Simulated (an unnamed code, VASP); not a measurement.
# The cost of calculations on GaAl15N16

The system is a supercell of composition GaAl15N16. A run at the HSE06 level (32 atoms, 1×1×1 shifted k mesh) finished in 6.1 s in the unnamed code, on 8 threads of an Intel Xeon 6975P-C (Granite Rapids), building on an earlier run.

Cell: 32 atoms, edges of 6.260, 6.260 and 10.035 Å, angles of 90°, 90° and 120°, 10.64 Å³ per atom. Single points with forces, run with the unnamed code. Settings: a 1×1×1 shifted k mesh; no spin polarisation. Hardware for each run: 8 threads of an Intel Xeon 6975P-C (Granite Rapids).

| Method | Basis | Gap (eV) | Largest force (eV/Å) | Wall time | Notes |
| --- | --- | --- | --- | --- | --- |
| PBE | PAW (an earlier set), 550 eV | 5.79 | 0.023 | 1.2 s |  |
| r²SCAN | PAW (an earlier set), 500 eV | 6.43 | 0.097 | 1.6 s |  |
| HSE06 | PAW (an earlier set), 420 eV | 7.15 | 0.115 | 6.1 s | started from an earlier run; also populations and analysis of states |

No ratio to PBE is drawn for r²SCAN or HSE06, since the runs differ in settings.

The cell is the same as above. Single points with forces and stress, computed with VASP 6.6.1. Settings: plane waves to 520 eV with PAW (Al, Ga_d, N); a 1×1×1 shifted k mesh; no spin polarisation.

| Method | Gap (eV) | Pressure (GPa) | Largest force (eV/Å) | Hardware | Notes |
| --- | --- | --- | --- | --- | --- |
| PBE | 5.79 | 0.6 | 0.022 | 1 MPI rank, Intel Xeon Platinum 8259CL (Cascade Lake) | symmetry off; also fields on a grid |
| r²SCAN | 6.37 | −4.2 | 0.243 | 1 MPI rank, Intel Xeon 6975P-C (Granite Rapids) | also fields on a grid |
| HSE06 | 7.19 | −5.1 | 0.123 | 1 MPI rank, Intel Xeon Platinum 8259CL (Cascade Lake) | PRECFOCK = Fast; symmetry off |

From PBE to HSE06 the gap goes from 5.79 to 7.19 eV.

The HSE06 (unnamed code) run was launched with `dft run input.yaml --threads 8 --pin off --max-ram 18841MiB --backend cpu --events-out ev --progress --plain --runs-dir out`.

Times are wall-clock times, each measured once on a host shared with other jobs, which makes it rough. The times of the unnamed code are those of a development build of December 2026. Gaps lie between the cell's highest filled and lowest empty level on the k mesh. The 1×1×1 mesh is coarse, and a denser one would cost more. Results belong to these settings; their convergence is not shown here.
